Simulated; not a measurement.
# CH5FSi3: results and run times by method

CH5FSi3 (SMILES F.[SiH]#[Si]C=[SiH2]) has 10 atoms, and is taken here as neutral and with spin multiplicity 1. A run at the r²SCAN-D4/def2-SVP level (107 basis functions) took 2.2 s, on 2 threads of an Arm Neoverse V1. Every run below took under ten seconds.

Neighbour distances include: Si–Si 2.18 Å, Si–C 1.78 to 1.85 Å, Si–H 1.46 to 1.54 Å, F–H 0.99 Å. No bond of normal length joins CH4Si3 and HF, which come within 2.25 Å. Single points, computed with an electronic-structure code. Each one ran with 2 threads of an Arm Neoverse V1.
- r²SCAN-D4 (def2-SVP, 107 functions; no search from other starts): 2.2 s; energy −1008.73760 hartree
- HF (STO-3G, 42 functions): 0.28 s; energy −994.81828 hartree

No cost ratio is given, since the runs differ in settings.

The r²SCAN-D4/def2-SVP run was launched with `dft run input.yaml --threads 2 --pin off --max-ram 4350MiB --events-out events.jsonl --progress --plain --runs-dir runs`.

Each time is the wall time of a single run on a shared host, where other jobs can slow it. The times of the program are those of a development build of December 2026. Unless noted, its times include a search for a lower state from other starts. Results belong to these settings; their convergence is not shown here.
